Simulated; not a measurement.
# How long does CCSD(T) take for C4H7BSSi?

C4H7BSSi (SMILES BC1=CC=C(S)[SiH2]1) has 14 atoms, and is taken here as neutral and with spin multiplicity 1. A run at the CCSD(T)/def2-SVP level (141 basis functions) finished in 29 s, on 2 threads of an Intel Xeon Platinum 8259CL (Cascade Lake).

Neighbour distances include: C–S 1.73 Å, Si–C 1.87 to 1.90 Å, C–C 1.37 to 1.45 Å, B–C 1.52 Å. Single points, computed with an electronic-structure code. Each one ran with 2 threads of an Intel Xeon Platinum 8259CL (Cascade Lake).

| Method | Basis | Energy (hartree) | Correlation energy (hartree) | Wall time | Notes |
| --- | --- | --- | --- | --- | --- |
| MP2 | def2-TZVPP (337 functions) | −867.75717 | −1.02167 | 26 s | 15 frozen orbitals |
| CCSD(T) | def2-SVP (141 functions) | −867.22976 | −0.93218 | 29 s | 15 frozen orbitals |

No ratio is drawn from the two times, since the runs differ in settings.

Another geometry was used too. Neighbour distances include: C–S 1.74 Å, Si–C 1.89 to 1.91 Å, C–C 1.35 to 1.43 Å, B–C 1.53 Å. Single point, computed with an electronic-structure code. Settings: def2-SVP (141 functions); no search from other starts. r²SCAN-D4 took 3.3 s on 2 threads of an Intel Xeon Platinum 8259CL (Cascade Lake). Result: energy −868.60784 hartree, HOMO–LUMO gap 2.58 eV.

The CCSD(T)/def2-SVP run was launched with `dft run input.yaml --threads 2 --pin off --max-ram 5220MiB --events-out events.jsonl --progress --plain --runs-dir runs`.

Times are wall-clock times, each measured once on a host shared with other jobs, which makes it rough. The program was a development build of December 2026, and later builds may differ in speed. Unless noted, its times include a search for a lower state from other starts. Results belong to these settings; their convergence is not shown here.
